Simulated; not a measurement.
# What PBE and CCSD(T) cost for NaBH2

NaBH2 has 4 atoms, and is taken here with a charge of +1 and with spin multiplicity 4, which need not be its ground state. A run at the CCSD(T)/def2-QZVPP level (175 basis functions) took 6.5 s, on 4 threads of an Arm Neoverse V2. Every run below took under a minute.

Neighbour distances: Na–B 2.46 Å, B–H 1.20 Å. Single points, run with an electronic-structure code. Settings: def2-QZVPP (175 functions); unrestricted.

| Method | Energy (hartree) | Correlation energy (hartree) | Wall time | Hardware | Notes |
| --- | --- | --- | --- | --- | --- |
| BLYP | −187.83515 | – | 3.4 s | 1 thread, Arm Neoverse V2 |  |
| PBE | −187.69001 | – | 3.6 s | 1 thread, Arm Neoverse V2 |  |
| B97M-V | −187.81838 | – | 12 s | 1 thread, Arm Neoverse V2 |  |
| r²SCAN | −187.81202 | – | 5.5 s | 1 thread, Arm Neoverse V2 |  |
| HF | −187.25830 | – | 3.2 s | 1 thread, Arm Neoverse V2 |  |
| B3LYP | −187.86640 | – | 4.1 s | 1 thread, Arm Neoverse V2 |  |
| PBE0 | −187.71129 | – | 3.3 s | 1 thread, Arm Neoverse V2 |  |
| ωB97M-V | −187.80358 | – | 12 s | 1 thread, Arm Neoverse V2 |  |
| B2PLYP | −187.69817 | – | 6.0 s | 1 thread, Arm Neoverse V2 | 6 frozen orbitals |
| CCSD(T) | −187.36099 | −0.10268 | 6.5 s | 4 threads, Arm Neoverse V2 | 6 frozen orbitals |

No ratio to PBE is drawn for the higher levels, because of different hardware or searches for a lower state.

The CCSD(T) run was launched with `dft run in.yaml --threads 4 --pin off --events-out ev --progress --plain --max-ram 9574MiB`.

Each time is the wall time of a single run on a host shared with other jobs, which makes it rough. The program was a development build of December 2026, and later builds may differ in speed. Unless noted, its times include a search for a lower state from other starts. The results hold for the settings shown, and need not be converged.
